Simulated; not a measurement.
# C2H7BOSi: results and run times by method

C2H7BOSi (SMILES CC1B[SiH2]O1) has 12 atoms, and is taken here as neutral and with spin multiplicity 1. A geometry optimisation at the r²SCAN-D4/def2-SVP level (109 basis functions) finished in 56 s, on 1 thread of an Intel Xeon Platinum 8259CL (Cascade Lake).

Neighbour distances at the start include: Si–O 1.74 Å, B–Si 2.01 Å, C–O 1.41 Å, C–C 1.47 Å. Geometry optimisations, run with an electronic-structure code.
- PBE-D4 (def2-mTZVP, 124 functions): 33 s on 2 threads of an Arm Neoverse N1; energy −469.63515 hartree, dipole 1.62 D
- B3LYP-D4 (STO-3G, 36 functions): 2.7 min on 1 thread of an Intel Xeon at 2.5 GHz (Skylake/Cascade Lake); energy −464.34808 hartree, dipole 1.72 D

No cost ratio is given, since the runs differ in hardware and settings.

Neighbour distances at the start include: Si–O 1.72 Å, B–Si 2.02 Å, C–O 1.47 Å, C–C 1.53 Å. Geometry optimisation, run with an electronic-structure code. Settings: def2-SVP (109 functions). r²SCAN-D4 took 56 s on 1 thread of an Intel Xeon Platinum 8259CL (Cascade Lake). Result: energy −469.59521 hartree, dipole 1.60 D.

The r²SCAN-D4/def2-SVP run was launched with `dft run input.yaml --threads 1 --pin off --max-ram 2560MiB --backend cpu --events-out ev --progress --plain --runs-dir out`.

Times are wall-clock times, each measured once on a host shared with other jobs, which makes it rough. The program was a development build of December 2026, and later builds may differ in speed. Unless noted, its times include a search for a lower state from other starts. Results belong to these settings; their convergence is not shown here.
